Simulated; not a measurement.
# CFOS: results and run times by method

CFOS (SMILES FS1=[C+]O1) has 4 atoms, and is taken here with a charge of +1 and with spin multiplicity 1. A run at the r²SCAN-D4/def2-SVP level (60 basis functions) took 2.7 s, on 1 thread of an AMD EPYC (Zen 3).

Neighbour distances: S–F 1.57 Å, S–O 1.69 Å, C–S 1.79 Å, C–O 1.25 Å. Single points, run with an electronic-structure code. Hardware for each run: 1 thread of an AMD EPYC (Zen 3).

| Method | Basis | Energy (hartree) | Wall time | Notes |
| --- | --- | --- | --- | --- |
| r²SCAN-D4 | def2-SVP (60 functions) | −610.42415 | 2.7 s | no search from other starts |
| HF | STO-3G (24 functions) | −602.02699 | 0.77 s |  |

No ratio is drawn from the two times, since the runs differ in settings.

The r²SCAN-D4/def2-SVP run was launched with `dft run input.yaml --threads 1 --pin off --max-ram 2610MiB --events-out events.jsonl --progress --plain --runs-dir runs`.

Each time is the wall time of a single run on a host shared with other jobs, which makes it rough. The program was a development build of December 2026, and later builds may differ in speed. Unless noted, its times include a search for a lower state from other starts. The results hold for the settings shown, and need not be converged.
